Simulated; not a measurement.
# CH4FN: results and run times by method

CH4FN (SMILES NCF) has 7 atoms, and is taken here as neutral and with spin multiplicity 3, which need not be its ground state. A run at the PBE0/def2-TZVPD level (150 basis functions) took 3.3 s, on 2 threads of an Arm Neoverse V1. Every run below took under ten seconds.

Neighbour distances: C–F 1.42 Å, C–N 1.41 Å, N–H 1.01 Å, C–H 1.09 Å. Single point, computed with an electronic-structure code. Settings: def2-TZVPD (150 functions); unrestricted. PBE0 took 3.3 s on 2 threads of an Arm Neoverse V1. Result: energy −194.73798 hartree.

Another geometry was used too. Neighbour distances: C–F 1.40 Å, C–N 1.41 Å, N–H 1.01 Å, C–H 1.09 Å. Single point, computed with an electronic-structure code. Settings: def2-SVP (62 functions); unrestricted; no search from other starts. r²SCAN-D4 took 1.6 s on 2 threads of an Arm Neoverse V1. Result: energy −194.58290 hartree.

The PBE0/def2-TZVPD run was launched with `dft run input.yaml --threads 2 --pin off --max-ram 4350MiB --events-out events.jsonl --progress --plain --runs-dir runs`.

Times are wall-clock times, each measured once on a shared host, where other jobs can slow it. The program was a development build of December 2026, and later builds may differ in speed. Unless noted, its times include a search for a lower state from other starts. Results belong to these settings; their convergence is not shown here.
